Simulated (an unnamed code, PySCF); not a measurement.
How long does HSE06 take for C5H6O3?

C5H6O3 (SMILES O=COC1=CCOC1) has 14 atoms, and is taken here as neutral and with spin multiplicity 1. A TDDFT calculation at the HSE06/6-311+G(2d,p) level (252 basis functions) took 73 s in PySCF, on 1 thread of an Arm Neoverse V2.

Neighbour distances: C–O 1.19 to 1.42 Å, C–C 1.33 to 1.51 Å, C–H 1.07 to 1.10 Å. Single points, run with the unnamed code. Each run used 4 threads of an Arm Neoverse V1.

Method     Basis                     Energy (hartree)  Notes
r²SCAN-D4  def2-SVP (142 functions)  −419.23434        no search from other starts
HF         STO-3G (46 functions)     −412.00371

Neighbour distances: C–O 1.19 to 1.42 Å, C–C 1.33 to 1.51 Å, C–H 1.07 to 1.10 Å. TDDFT calculation with polarisability, run with PySCF 2.14.0 (with in-house routines). Settings: 6-311+G(2d,p) (252 functions); density fitting. HSE06 (6 singlets and 5 triplets) took 73 s on 1 thread of an Arm Neoverse V2. Result: lowest singlet excitation 5.21 eV, HOMO–LUMO gap 5.40 eV.

The r²SCAN-D4/def2-SVP run was launched with:
    dft run input.yaml --threads 4 --pin off --max-ram 7830MiB --events-out events.jsonl --progress --plain --runs-dir runs

Times are wall-clock times, each measured once on a host shared with other jobs, which makes it rough. The unnamed code was a development build of December 2026. Results belong to these settings; their convergence is not shown here.
